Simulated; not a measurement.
# C4H8BF: results and run times by method

C4H8BF has 14 atoms, and is taken here as neutral and with spin multiplicity 1. A run at the CCSD(T)/def2-TZVPP level (298 basis functions) needed 15 min, on 4 threads of an Arm Neoverse V2.

Neighbour distances include: C–F 1.34 Å, C–C 1.34 to 1.50 Å, B–C 1.56 to 1.96 Å, C–H 1.08 to 1.09 Å. Single points, run with an electronic-structure code. Each one ran with 4 threads of an Arm Neoverse V2.

| Method | Basis | Energy (hartree) | Correlation energy (hartree) | HOMO–LUMO gap (eV) | Dipole (D) | Wall time | Notes |
| --- | --- | --- | --- | --- | --- | --- | --- |
| PBE-D4 | def2-TZVPP (298 functions) | −281.65658 | – | 4.35 | 2.67 | 2.9 s | also forces |
| r²SCAN-D4 | def2-TZVPP (298 functions) | −281.85016 | – | 4.79 | 2.66 | 5.5 s | also forces |
| B3LYP-D4 | def2-TZVPP (298 functions) | −282.03202 | – | 6.01 | 2.59 | 5.5 s | also forces |
| PBE0-D4 | def2-TZVPP (298 functions) | −281.68538 | – | 6.41 | – | 3.2 s |  |
| ωB97X-V | def2-TZVPP (298 functions) | −281.91927 | – | 10.80 | – | 8.5 s |  |
| B2PLYP | def2-TZVPP (298 functions) | −281.77282 | – | – | – | 6.5 s | 6 frozen orbitals |
| MP2 | def2-QZVPP (582 functions) | −281.42876 | −1.09886 | – | – | 32 s | 6 frozen orbitals |
| CCSD(T) | def2-TZVPP (298 functions) | −281.43222 | −1.11494 | – | – | 15 min | 6 frozen orbitals |

With matching settings and hardware, r²SCAN-D4/def2-TZVPP took about 1.9 times as long as PBE-D4/def2-TZVPP, and B3LYP-D4/def2-TZVPP about 1.9 times. No ratio to PBE-D4/def2-TZVPP is drawn for the other higher levels, since the runs differ in settings.

The CCSD(T)/def2-TZVPP run was launched with `dft run in.yaml --threads 4 --pin off --events-out ev --progress --plain --max-ram 10444MiB`.

Times are wall-clock times, each measured once on a host shared with other jobs, which makes it rough. The times of the program are those of a development build of December 2026. Unless noted, its times include a search for a lower state from other starts. Results belong to these settings; their convergence is not shown here.
